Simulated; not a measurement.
HfSiNH5I4: results and run times by method

HfSiNH5I4 has 12 atoms, and is taken here as neutral and with spin multiplicity 1. A run at the CCSD(T)/def2-TZVPP level finished in 2.9 min, on one NVIDIA H100 GPU and 2 threads of an AMD EPYC 7R13 (Zen 3). Every run below took under five minutes.

Neighbour distances include: Hf–I 2.71 to 2.74 Å, Hf–N 2.42 Å, Si–N 1.82 Å, Si–H 1.48 to 1.49 Å. Single points, run with an electronic-structure code. Settings: def2-TZVPP; core potential.

Method     Energy (hartree)  Dipole (D)  Wall time  Hardware                                            Notes
LDA        −1583.06423       4.39        2.3 s      8 threads, Intel Xeon 6975P-C (Granite Rapids)      also forces
PBE-D4     −1586.23286       4.37        3.3 s      8 threads, Intel Xeon 6975P-C (Granite Rapids)      also forces
B97M-V     −1586.33504       4.35        11 s       8 threads, Intel Xeon 6975P-C (Granite Rapids)      also forces
r²SCAN-D4  −1586.91215       4.62        6.2 s      8 threads, Intel Xeon 6975P-C (Granite Rapids)      also forces
B3LYP-D4   −1586.91956       4.67        9.3 s      8 threads, Intel Xeon 6975P-C (Granite Rapids)      also forces
PBE0-D4    −1586.34183       4.68        9.4 s      8 threads, Intel Xeon 6975P-C (Granite Rapids)      also forces
ωB97M-V    −1586.27626       4.87        17 s       8 threads, Intel Xeon 6975P-C (Granite Rapids)      also forces
B2PLYP     −1585.53805       –           12 s       8 threads, Intel Xeon 6975P-C (Granite Rapids)
MP2        −1583.47872       –           10 s       8 threads, Intel Xeon 6975P-C (Granite Rapids)
CCSD(T)    −1583.44056       –           2.9 min    1 × NVIDIA H100 + 2 threads, AMD EPYC 7R13 (Zen 3)

On like hardware and at like settings, r²SCAN-D4 took about 1.9 times as long as PBE-D4, and ωB97M-V about 5.2 times. No ratio to PBE-D4 is drawn for B2PLYP, MP2 or CCSD(T), since the runs differ in hardware or settings.

The MP2 run was launched with:
    dft run input.yaml --threads 8 --pin off --max-ram 18432MiB --backend cpu --events-out ev --progress --plain --runs-dir out

Times are wall-clock times, each measured once on a host shared with other jobs, which makes it rough. Other jobs may have used the GPU too. The program was a development build of December 2026, and later builds may differ in speed. Unless noted, its times include a search for a lower state from other starts. Results belong to these settings; their convergence is not shown here.
